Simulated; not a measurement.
How long does CCSD(T) take for CH6BGaSi?

CH6BGaSi has 10 atoms, and is taken here as neutral and with spin multiplicity 1. A run at the CCSD(T)/def2-TZVPP level (236 basis functions) needed 52 s, on 4 threads of an Intel Xeon at 2.6 GHz. Every run below took under a minute.

Neighbour distances include: Ga–Si 2.62 Å, Ga–C 2.03 Å, Si–C 1.92 Å, B–Si 1.94 Å. Single points, run with an electronic-structure code. Hardware for each run: 4 threads of an Intel Xeon at 2.6 GHz.

Method      Basis                       Energy (hartree)  Correlation energy (hartree)  HOMO–LUMO gap (eV)  Dipole (D)  Wall time  Notes
LDA         def2-TZVPP (236 functions)  −2276.00004       –                             3.46                –           1.0 s
BLYP-D4     def2-TZVPP (236 functions)  −2280.90837       –                             3.56                –           1.7 s
B97M-V      def2-TZVPP (236 functions)  −2280.45015       –                             4.00                –           6.0 s
r²SCAN-D4   def2-TZVPP (236 functions)  −2280.79372       –                             3.97                0.67        3.3 s      also forces
HSE06-D4    def2-TZVPP (236 functions)  −2280.40159       –                             4.66                –           2.7 s
PBE0-D4     def2-TZVPP (236 functions)  −2280.41401       –                             5.42                –           2.4 s
r²SCAN0-D4  def2-TZVPP (236 functions)  −2280.75805       –                             5.66                –           3.5 s
B2PLYP      def2-TZVPP (236 functions)  −2280.31130       –                             –                   –           4.1 s      16 frozen orbitals
MP2         def2-QZVPP (453 functions)  −2279.13043       −0.90679                      –                   –           15 s       16 frozen orbitals
RPA@PBE     def2-TZVPP (236 functions)  −2279.19176       −1.08672                      –                   –           3.5 s      16 frozen orbitals
CCSD(T)     def2-TZVPP (236 functions)  −2278.87187       −0.70037                      –                   –           52 s       16 frozen orbitals

At the same numerical settings on the same kind of machine, B2PLYP/def2-TZVPP took about 4.1 times as long as LDA/def2-TZVPP, RPA@PBE/def2-TZVPP about 3.5 times and CCSD(T)/def2-TZVPP about 52 times. No ratio to LDA/def2-TZVPP is drawn for r²SCAN-D4/def2-TZVPP or MP2/def2-QZVPP, since the runs differ in settings.

The CCSD(T)/def2-TZVPP run was launched with:
    dft run in.yaml --threads 4 --pin off --events-out ev --progress --plain --max-ram 10444MiB

Times are wall-clock times, each measured once on a host shared with other jobs, which makes it rough. The program was a development build of December 2026, and later builds may differ in speed. Unless noted, its times include a search for a lower state from other starts. Results belong to these settings; their convergence is not shown here.
